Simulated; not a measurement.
The cost of calculations on Sn10H16

Sn10H16 has 26 atoms, and is taken here with a charge of −1 and with spin multiplicity 2. A run at the PBE0-D4/def2-TZVP level (596 basis functions) took 17 s, on one NVIDIA H100 GPU and 2 threads of an AMD EPYC 7R13 (Zen 3).

Neighbour distances: Sn–Sn 2.81 to 2.82 Å, Sn–H 1.74 Å. Single points, run with an electronic-structure code. Settings: def2-TZVP (596 functions); unrestricted; no search from other starts; density fitting; core potential. Each one ran with one NVIDIA H100 GPU and 2 threads of an AMD EPYC 7R13 (Zen 3).

Method   Energy (hartree)  Wall time  Notes
PBE-D4   −2152.82786       8.5 s      started from an earlier run
LC-ωPBE  −2153.13593       19 s       started from an earlier run
PBE0-D4  −2152.93158       17 s

No ratio to PBE-D4 is drawn for LC-ωPBE or PBE0-D4, because of different settings or a start from an earlier run. The highest filled level lies above zero in at least one run, where the extra charge is then held only by the finite basis.

The PBE0-D4 run was launched with:
    dft run in.yaml --threads 2 --pin off --events-out ev --progress --plain --max-ram 32768MiB --backend cuda --devices 0, --max-vram 18GiB

Each time is the wall time of a single run on a host shared with other jobs, which makes it rough. Other jobs may have used the GPU too. The times of the program are those of a development build of December 2026. Results belong to these settings; their convergence is not shown here.
